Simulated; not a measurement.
CH2PSi: results and run times by method

CH2PSi (SMILES [SiH2]C#P) has 5 atoms, and is taken here as neutral and with spin multiplicity 2. A run at the CCSD(T)/def2-TZVP level (117 basis functions) finished in 18 s, on 1 thread of an Intel Xeon 6975P-C (Granite Rapids).

Neighbour distances: C–P 1.57 Å, Si–C 1.80 Å, Si–H 1.49 Å. Single points, computed with an electronic-structure code. Settings: unrestricted. Hardware for each run: 1 thread of an Intel Xeon 6975P-C (Granite Rapids).

Method   Basis                       Energy (hartree)  Correlation energy (hartree)  Dipole (D)  Wall time  Notes
PBE0     def2-TZVPD (141 functions)  −669.78762        –                             0.44        4.5 s      also forces
CCSD(T)  def2-TZVP (117 functions)   −669.08968        −0.42767                      –           18 s       11 frozen orbitals

No cost ratio is given, since the runs differ in settings. ⟨S²⟩ of the unrestricted determinant reaches 1.38, against 0.75 for a pure spin state. The T1 diagnostic reaches 0.070, so coupled cluster is less dependable here than usual.

Another geometry was used too. Neighbour distances: C–P 1.59 Å, Si–C 1.77 Å, Si–H 1.45 Å. Single point, computed with an electronic-structure code. Settings: def2-SVP (60 functions); unrestricted; no search from other starts. r²SCAN-D4 took 1.4 s on 1 thread of an Intel Xeon 6975P-C (Granite Rapids). Result: energy −669.75526 hartree.

The CCSD(T)/def2-TZVP run was launched with:
    dft run input.yaml --threads 1 --pin off --max-ram 2610MiB --events-out events.jsonl --progress --plain --runs-dir runs

Times are wall-clock times, each measured once on a host shared with other jobs, which makes it rough. The times of the program are those of a development build of December 2026. Unless noted, its times include a search for a lower state from other starts. Results belong to these settings; their convergence is not shown here.
